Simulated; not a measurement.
# What PBE and PBE0 cost for C2H7FSi2

C2H7FSi2 (SMILES F[Si]1([SiH3])CC1) has 12 atoms, and is taken here as neutral and with spin multiplicity 3, which need not be its ground state. A run at the PBE0/cc-pVTZ level (256 basis functions) finished in 51 s, on 4 threads of an Arm Neoverse V1.

Neighbour distances include: Si–Si 2.32 Å, Si–F 1.60 Å, Si–C 1.83 Å, C–C 1.56 Å. Single points, run with an electronic-structure code. Each run used 4 threads of an Arm Neoverse V1.
- PBE-D3(BJ) (6-31G*, 92 functions; unrestricted; also forces): 18 s; energy −758.53682 hartree, dipole 4.41 D
- PBE0 (cc-pVTZ, 256 functions; restricted open-shell): 51 s; energy −758.73263 hartree

No cost ratio is given, since the runs differ in settings.

The PBE0/cc-pVTZ run was launched with `dft run in.yaml --threads 4 --pin off --events-out ev --progress --plain --max-ram 10444MiB`.

Times are wall-clock times, each measured once on a shared host, where other jobs can slow it. The program was a development build of December 2026, and later builds may differ in speed. Unless noted, its times include a search for a lower state from other starts. The results hold for the settings shown, and need not be converged.
